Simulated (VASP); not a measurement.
# What PBE and r²SCAN cost for Be4CuSi

The system is a crystal of composition Be4CuSi. A run at the r²SCAN-D3(BJ) level (6 atoms, 5×5×5 k mesh) needed 71 s in VASP, with 1 MPI rank on an AMD EPYC (Zen 5). Every run below took under five minutes.

Cell: 6 atoms, space group F-43m, edges of 4.326 Å, angles of 60°, 9.54 Å³ per atom. Single points with forces and stress, run with VASP 6.6.1. Settings: plane waves to 520 eV with PAW (Be, Cu, Si); a 7×7×7 k mesh; no spin polarisation.

| Method | Gap (eV) | Pressure (GPa) | Largest force (eV/Å) | Wall time | Hardware | Notes |
| --- | --- | --- | --- | --- | --- | --- |
| LDA | none | −7.2 | 0.034 | 37 s | 1 MPI rank, Intel Xeon Platinum 8259CL (Cascade Lake) |  |
| PBE | none | −1.2 | 0.027 | 21 s | 1 MPI rank, Intel Xeon Platinum 8488C (Sapphire Rapids) | also fields on a grid |

No ratio is drawn from the two times, since the runs differ in hardware and settings.

Another cell: 6 atoms, space group F-43m, edges of 4.248 Å, angles of 60°, 9.04 Å³ per atom. Single point with forces and stress, computed with VASP 6.6.1. Settings: plane waves to 660 eV with PAW (Be, Cu, Si); a 5×5×5 k mesh; no spin polarisation. r²SCAN-D3(BJ) took 71 s with 1 MPI rank on an AMD EPYC (Zen 5). Result: no gap, pressure 0.2 GPa.

The time of r²SCAN-D3(BJ) includes a first step with PBE, which took 23 s.

Each step of the r²SCAN-D3(BJ) run was launched with `mpirun -np 1 vasp_std > vasp.out`.

Each time is the wall time of a single run on a shared host, where other jobs can slow it. The results hold for the settings shown, and need not be converged.
